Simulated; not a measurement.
# The cost of calculations on NaLi

NaLi has 2 atoms, and is taken here with a charge of −1 and with spin multiplicity 4, which need not be its ground state. A run at the full CI/aug-cc-pVTZ level (96 basis functions) finished in 45 s, on 1 thread of an Intel Xeon at 2.8 GHz. Every run below took under five minutes.

Neighbour distances: Na–Li 3.32 Å. Single points, computed with an electronic-structure code. Hardware for each run: 1 thread of an Intel Xeon at 2.8 GHz.

| Method | Basis | Energy (hartree) | Correlation energy (hartree) | Wall time | Notes |
| --- | --- | --- | --- | --- | --- |
| LDA | aug-cc-pVTZ (96 functions) | −168.78851 | – | 14 s | unrestricted |
| PBE | aug-cc-pVTZ (96 functions) | −169.63659 | – | 30 s | unrestricted |
| r²SCAN | aug-cc-pVTZ (96 functions) | −169.74002 | – | 49 s | unrestricted |
| HF | aug-cc-pVTZ (96 functions) | −169.28791 | – | 5.5 s | unrestricted |
| B3LYP | aug-cc-pVTZ (96 functions) | −169.79143 | – | 51 s | unrestricted |
| PBE0 | aug-cc-pVTZ (96 functions) | −169.65531 | – | 30 s | unrestricted |
| ωB97M-V | aug-cc-pVTZ (96 functions) | −169.73184 | – | 2.3 min | unrestricted |
| B2PLYP | aug-cc-pVTZ (96 functions) | −169.63060 | – | 1.8 min | 6 frozen orbitals; unrestricted |
| MP2 | 6-31G* (34 functions) | −169.26573 | −0.00593 | 1.8 s | 1 frozen orbital; restricted open-shell |
| RPA@PBE | aug-cc-pVTZ (96 functions) | −169.34075 | −0.06392 | 51 s | 6 frozen orbitals; unrestricted |
| MRCISD+Q(5,6) | STO-3G (14 functions) | −166.98482 | – | 2.1 s | restricted open-shell |
| BCCD(T) | aug-cc-pVDZ (50 functions) | −169.29134 | −0.00919 | 3.3 s | 1 frozen orbital; unrestricted; no search from other starts |
| CCSDT | STO-3G (14 functions) | −166.94241 | −0.00047 | 0.69 s | 6 frozen orbitals; unrestricted; also forces |
| CCSDT(Q) | STO-3G (14 functions) | −166.94240 | −0.00047 | 0.78 s | 6 frozen orbitals; restricted open-shell; no search from other starts; density fitting |
| full CI | aug-cc-pVTZ (96 functions) | −169.29812 | – | 45 s | 6 frozen orbitals; restricted open-shell |

No ratio to PBE/aug-cc-pVTZ is drawn for the higher levels, because of different settings or searches for a lower state. The highest filled level lies above zero in at least one run, where the extra charge is then held only by the finite basis.

The full CI/aug-cc-pVTZ run was launched with `dft run in.yaml --threads 1 --pin off --events-out ev --progress --plain --max-ram 2393MiB`.

Times are wall-clock times, each measured once on a shared host, where other jobs can slow it. The program was a development build of December 2026, and later builds may differ in speed. Unless noted, its times include a search for a lower state from other starts. Results belong to these settings; their convergence is not shown here.
